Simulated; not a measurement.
# In5Sn2: results and run times by method

In5Sn2 has 7 atoms, and is taken here with a charge of +1 and with spin multiplicity 3, which need not be its ground state. A run at the PBE0-D4/def2-TZVP level (350 basis functions) took 97 s, on 4 threads of an Arm Neoverse V2. Every run below took under five minutes.

Neighbour distances: Sn–Sn 2.94 Å, In–Sn 2.87 to 3.27 Å, In–In 3.00 to 3.50 Å. Single points, computed with an electronic-structure code. Settings: def2-TZVP (350 functions); unrestricted; no search from other starts; core potential. Hardware for each run: 4 threads of an Arm Neoverse V2.

| Method | Energy (hartree) | Wall time | Notes |
| --- | --- | --- | --- |
| PBE-D4 | −1379.37666 | 22 s | started from an earlier run |
| PBE0-D4 | −1379.35342 | 97 s |  |

No ratio is drawn from the two times, since the runs differ in settings.

The PBE0-D4 run was launched with `dft run in.yaml --threads 4 --pin off --events-out ev --progress --plain --max-ram 6963MiB`.

Times are wall-clock times, each measured once on a shared host, where other jobs can slow it. The program was a development build of December 2026, and later builds may differ in speed. Results belong to these settings; their convergence is not shown here.
